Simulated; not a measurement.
# How long does r²SCAN take for AlP3?

The system is a crystal of composition AlP3. A run at the r²SCAN level (16 atoms, 6×6×6 k mesh) finished in 45 s, on 1 thread of an Arm Neoverse V2. Every run below took under a minute.

Cell: 16 atoms, space group Im-3, edges of 7.256 Å, angles of 109.5°, 18.38 Å³ per atom. Single points with forces and stress, run with an electronic-structure code. Settings: no spin polarisation. Each run used 1 thread of an Arm Neoverse V2.

| Method | Basis | k mesh | Gap (eV) | Pressure (GPa) | Largest force (eV/Å) | Wall time |
| --- | --- | --- | --- | --- | --- | --- |
| PBE | PAW, 420 eV | 4×4×4 | none | 0.0 | 0.044 | 10 s |
| r²SCAN | PAW, 500 eV | 6×6×6 | none | −1.2 | 0.155 | 45 s |

No ratio is drawn from the two times, since the runs differ in settings.

The r²SCAN run was launched with `dft run input.yaml --threads 1 --pin off --max-ram 2560MiB --backend cpu --events-out ev --progress --plain --runs-dir out`.

Each time is the wall time of a single run on a host shared with other jobs, which makes it rough. The program was a development build of December 2026, and later builds may differ in speed. The results hold for the settings shown, and need not be converged.
